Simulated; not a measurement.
# C4H8Ge at 2 levels of theory: results, times and hardware

C4H8Ge has 13 atoms, and is taken here with a charge of −1 and with spin multiplicity 2. A run at the r²SCAN0-D4/def2-mTZVP level (136 basis functions) took 25 s, on 4 threads of an Intel Xeon Platinum 8375C (Ice Lake). Every run below took under a minute.

Neighbour distances: Ge–C 1.94 Å, C–C 1.33 Å, Ge–H 1.54 Å, C–H 1.09 Å. Single point, run with an electronic-structure code. Settings: def2-mTZVP (136 functions); restricted open-shell. r²SCAN0-D4 took 25 s on 4 threads of an Intel Xeon Platinum 8375C (Ice Lake). Result: energy −2234.02430 hartree.

Another geometry was used too. Neighbour distances: Ge–C 1.71 to 1.79 Å, C–C 1.65 to 1.82 Å, Ge–H 1.47 to 1.60 Å, C–H 0.86 to 1.16 Å. No bond of normal length joins C4H7Ge and H, which come within 1.53 Å. The geometry need not be a minimum. Single point with forces, run with an electronic-structure code. Settings: def2-TZVPD (274 functions); unrestricted; density fitting. r²SCAN-D4 took 41 s on 4 threads of an Intel Xeon Platinum 8375C (Ice Lake). Result: energy −2233.79169 hartree.

The r²SCAN0-D4/def2-mTZVP run was launched with `dft run in.yaml --threads 4 --pin off --events-out ev --progress --plain --max-ram 11315MiB`.

Times are wall-clock times, each measured once on a host shared with other jobs, which makes it rough. The times of the program are those of a development build of December 2026. Unless noted, its times include a search for a lower state from other starts. The results hold for the settings shown, and need not be converged.
